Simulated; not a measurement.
# Timings for C12H10: BLYP, CCSD(T) and more

C12H10 (SMILES c1ccc(-c2ccccc2)cc1) has 22 atoms, and is taken here as neutral and with spin multiplicity 1. A run at the CCSD(T)/def2-TZVPP level (512 basis functions) finished in 40 s, on one NVIDIA H100 GPU and 4 threads of an AMD EPYC 7R13 (Zen 3).

Neighbour distances: C–C 1.38 to 1.47 Å, C–H 1.08 Å. Single points, run with an electronic-structure code. Hardware for each run: one NVIDIA H100 GPU and 4 threads of an AMD EPYC 7R13 (Zen 3).

| Method | Basis | Energy (hartree) | Correlation energy (hartree) | HOMO–LUMO gap (eV) | Wall time | Notes |
| --- | --- | --- | --- | --- | --- | --- |
| BLYP-D4 | def2-TZVPP (512 functions) | −463.32376 | – | 3.94 | 6.0 s |  |
| revPBE-D4 | def2-TZVPP (512 functions) | −463.42173 | – | 3.98 | 4.8 s |  |
| B97M-V | def2-TZVPP (512 functions) | −463.50794 | – | 4.29 | 11 s |  |
| r²SCAN-D4 | def2-TZVPP (512 functions) | −463.20658 | – | 4.25 | 4.2 s | also forces |
| CAM-B3LYP-D4 | def2-TZVPP (512 functions) | −463.22506 | – | 7.84 | 11 s |  |
| HSE06-D4 | def2-TZVPP (512 functions) | −462.90463 | – | 4.93 | 12 s |  |
| PBE0-D4 | def2-TZVPP (512 functions) | −462.93257 | – | 5.68 | 7.0 s |  |
| PBE-QIDH | def2-TZVPP (512 functions) | −462.83212 | – | – | 18 s | 12 frozen orbitals |
| MP2 | def2-QZVPP (984 functions) | −462.43333 | −2.00115 | – | 13 s | 12 frozen orbitals |
| RPA@PBE | def2-TZVPP (512 functions) | −463.28112 | −2.96636 | – | 13 s | 12 frozen orbitals |
| CCSD(T) | def2-TZVPP (512 functions) | −462.43555 | −2.02213 | – | 40 s | 12 frozen orbitals |

No ratio to BLYP-D4/def2-TZVPP is drawn for the higher levels, because of different settings or a GPU on a shared host.

The CCSD(T)/def2-TZVPP run was launched with `dft run in.yaml --threads 4 --pin off --events-out ev --progress --plain --max-ram 66560MiB --backend cuda --devices 0, --max-vram 37GiB`.

Each time is the wall time of a single run on a host shared with other jobs, which makes it rough. Other jobs may have used the GPU too. The program was a development build of December 2026, and later builds may differ in speed. Unless noted, its times include a search for a lower state from other starts. The results hold for the settings shown, and need not be converged.
